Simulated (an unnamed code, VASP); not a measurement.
# The cost of calculations on In7Ga8As15

The system is an interface cell of composition In7Ga8As15. A run at the HSE06 level (30 atoms, 4×4×1 k mesh) needed 34 s in the unnamed code, on one NVIDIA GB200 GPU and 8 threads of an Arm Neoverse V2.

Cell: 30 atoms, edges of 4.002, 4.002 and 51.886 Å, angles of 90°, 90° and 120°. Single points with forces, populations and analysis of states, computed with the unnamed code. Settings: a 4×4×1 k mesh; no spin polarisation. Hardware for each run: one NVIDIA GB200 GPU and 8 threads of an Arm Neoverse V2.
- r²SCAN (plane waves to 500 eV with PAW): 3.3 s; gap 0.06 eV, largest force 0.060 eV/Å
- HSE06 (plane waves to 420 eV with PAW): 34 s; gap 0.40 eV, largest force 0.082 eV/Å

No cost ratio is given, since the runs differ in settings.

The cell is the same as above. Single points with forces and stress, computed with VASP 6.6.1. Settings: no spin polarisation.
- PBEsol (plane waves to 400 eV with PAW (As, Ga_d, In_d); 6×6×1 mesh): no gap, largest force 0.008 eV/Å
- r²SCAN (plane waves to 440 eV with PAW (As, Ga_d, In_d); 4×4×1 mesh): gap 0.09 eV, largest force 0.044 eV/Å

The HSE06 run was launched with `dft run in.yaml --threads 8 --pin off --max-ram 118750MiB --runs-dir r --events-out ev --progress --plain --backend cuda --devices 0, --max-vram 170GiB`.

Each time is the wall time of a single run on a host shared with other jobs, which makes it rough. Other jobs may have used the GPU too. The times of the unnamed code are those of a development build of December 2026. Gaps lie between the cell's highest filled and lowest empty level on the k mesh. Results belong to these settings; their convergence is not shown here.
